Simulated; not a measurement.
# C2BSe at 2 levels of theory: results, times and hardware

C2BSe (SMILES [C]1=C2[Se]B12) has 4 atoms, and is taken here as neutral and with spin multiplicity 2. A run at the CCSD(T)/def2-SVP level (74 basis functions) needed 17 s, on 1 thread of an Arm Neoverse V1.

Neighbour distances: C–Se 1.93 Å, B–Se 1.94 Å, C–C 1.30 Å, B–C 1.49 to 1.58 Å. Single points, computed with an electronic-structure code. Settings: unrestricted. Each run used 1 thread of an Arm Neoverse V1.

| Method | Basis | Energy (hartree) | Correlation energy (hartree) | Wall time | Notes |
| --- | --- | --- | --- | --- | --- |
| MP2 | def2-TZVPP (141 functions) | −2500.73500 | −0.63743 | 15 s | 12 frozen orbitals |
| CCSD(T) | def2-SVP (74 functions) | −2500.26920 | −0.58457 | 17 s | 12 frozen orbitals |

No ratio is drawn from the two times, since the runs differ in settings.

The CCSD(T)/def2-SVP run was launched with `dft run input.yaml --threads 1 --pin off --max-ram 2610MiB --events-out events.jsonl --progress --plain --runs-dir runs`.

Each time is the wall time of a single run on a shared host, where other jobs can slow it. The times of the program are those of a development build of December 2026. Unless noted, its times include a search for a lower state from other starts. Results belong to these settings; their convergence is not shown here.
